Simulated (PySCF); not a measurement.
# C4H6O3: results and run times by method

C4H6O3 (SMILES COC1OCC1=O) has 13 atoms, and is taken here as neutral and with spin multiplicity 1. An NMR calculation at the PBE0/pcSseg-1 level (149 basis functions) finished in 21 s in PySCF, on 1 thread of an Arm Neoverse V1.

Neighbour distances: C–O 1.19 to 1.44 Å, C–C 1.51 to 1.53 Å, C–H 1.09 to 1.11 Å. NMR calculations with field gradients, computed with PySCF 2.14.0 (with in-house routines). Settings: density fitting. Each run used 1 thread of an Arm Neoverse V1.
- HCTH407 (MINI, 41 functions; also a triplet excitation): 6.4 s; mean C shielding 128.2 ppm, mean H shielding 26.40 ppm, HOMO–LUMO gap 2.89 eV
- PBE0 (pcSseg-1, 149 functions; also fields on a grid): 21 s; mean C shielding 67.6 ppm, mean H shielding 27.12 ppm, HOMO–LUMO gap 6.46 eV

No cost ratio is given, since the runs differ in settings.

Times are wall-clock times, each measured once on a host shared with other jobs, which makes it rough. Results belong to these settings; their convergence is not shown here.
